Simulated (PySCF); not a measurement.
# The cost of calculations on C5H3

C5H3 has 8 atoms, and is taken here with a charge of +1 and with spin multiplicity 3, which need not be its ground state. A run at the PBE0-D3(BJ)/def2-TZVP level (173 basis functions) took 16 s in PySCF, on 1 thread of an Arm Neoverse N1. Every run below took under a minute.

Neighbour distances: C–C 1.24 to 1.30 Å, C–H 1.06 to 1.09 Å. Single points, computed with PySCF 2.14.0 (with in-house routines). Settings: def2-TZVP (173 functions); unrestricted; density fitting.
- M06-2X: 46 s on 1 thread of an Intel Xeon at 2.7 GHz; energy −191.79987 hartree
- PBE0-D3(BJ): 16 s on 1 thread of an Arm Neoverse N1; energy −191.65890 hartree

No cost ratio is given, since the runs differ in hardware and settings.

Times are wall-clock times, each measured once on a shared host, where other jobs can slow it. The results hold for the settings shown, and need not be converged.
